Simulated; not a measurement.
# Timings for C3H12GaN: LDA, CCSD(T) and more

C3H12GaN (SMILES C[N+](C)(C)[GaH3-]) has 17 atoms, and is taken here as neutral and with spin multiplicity 1. A run at the CCSD(T)/def2-SVP level (148 basis functions) needed 16 s, on 8 threads of an Arm Neoverse V1.

Neighbour distances: Ga–N 2.14 Å, C–N 1.46 Å, Ga–H 1.58 Å, C–H 1.09 to 1.10 Å. Single points, run with an electronic-structure code. Hardware for each run: 8 threads of an Arm Neoverse V1.

| Method | Basis | Energy (hartree) | Correlation energy (hartree) | HOMO–LUMO gap (eV) | Dipole (D) | Wall time | Notes |
| --- | --- | --- | --- | --- | --- | --- | --- |
| LDA | def2-TZVPP (340 functions) | −2096.54251 | – | 5.59 | – | 1.4 s |  |
| BLYP-D4 | def2-TZVPP (340 functions) | −2101.18620 | – | 5.79 | – | 2.2 s |  |
| B97M-V | def2-TZVPP (340 functions) | −2100.83027 | – | 6.31 | – | 9.5 s |  |
| r²SCAN-D4 | def2-TZVPP (340 functions) | −2101.08098 | – | 6.57 | 4.73 | 5.0 s | also forces |
| HSE06-D4 | def2-TZVPP (340 functions) | −2100.72314 | – | 7.08 | – | 3.7 s |  |
| LC-ωPBE | def2-TZVPP (340 functions) | −2100.85247 | – | 12.69 | – | 2.8 s |  |
| PBE0-D4 | def2-TZVPP (340 functions) | −2100.73625 | – | 7.85 | – | 3.4 s |  |
| PBE-QIDH | def2-TZVPP (340 functions) | −2100.37156 | – | – | – | 6.5 s | 13 frozen orbitals |
| MP2 | def2-TZVPP (340 functions) | −2099.34851 | −1.01459 | – | – | 4.6 s | 13 frozen orbitals |
| RPA@PBE | def2-TZVPP (340 functions) | −2099.96016 | −1.69984 | – | – | 6.5 s | 13 frozen orbitals |
| CCSD(T) | def2-SVP (148 functions) | −2098.83432 | −0.94005 | – | – | 16 s | 13 frozen orbitals |

On like hardware and at like settings, PBE-QIDH/def2-TZVPP took about 4.5 times as long as LDA/def2-TZVPP, MP2/def2-TZVPP about 3.2 times and RPA@PBE/def2-TZVPP about 4.5 times. No ratio to LDA/def2-TZVPP is drawn for r²SCAN-D4/def2-TZVPP or CCSD(T)/def2-SVP, since the runs differ in settings.

The CCSD(T)/def2-SVP run was launched with `dft run in.yaml --threads 8 --pin off --events-out ev --progress --plain --max-ram 18278MiB`.

Each time is the wall time of a single run on a shared host, where other jobs can slow it. The program was a development build of December 2026, and later builds may differ in speed. Unless noted, its times include a search for a lower state from other starts. The results hold for the settings shown, and need not be converged.
